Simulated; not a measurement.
# Timings for Cd9H24Te9: PBE and PBE0

Cd9H24Te9 has 42 atoms, and is taken here as neutral and with spin multiplicity 3, which need not be its ground state. A run at the PBE0-D4/def2-TZVP level (954 basis functions) needed 57 s, on one NVIDIA H100 GPU and 4 threads of an AMD EPYC 7R13 (Zen 3). Every run below took under a minute.

Neighbour distances: Cd–Te 2.89 to 3.43 Å, Te–H 1.67 Å, Cd–H 1.68 to 1.70 Å. Single points, computed with an electronic-structure code. Settings: def2-TZVP (954 functions); unrestricted; no search from other starts; density fitting; core potential. Each one ran with one NVIDIA H100 GPU and 4 threads of an AMD EPYC 7R13 (Zen 3).
- PBE-D4 (started from an earlier run): 41 s; energy −3936.51176 hartree
- PBE0-D4: 57 s; energy −3936.57906 hartree

No ratio is drawn from the two times, since the runs differ in settings.

The PBE0-D4 run was launched with `dft run in.yaml --threads 4 --pin off --events-out ev --progress --plain --max-ram 66560MiB --backend cuda --devices 0, --max-vram 37GiB`.

Each time is the wall time of a single run on a shared host, where other jobs can slow it. Other jobs may have used the GPU too. The program was a development build of December 2026, and later builds may differ in speed. Results belong to these settings; their convergence is not shown here.
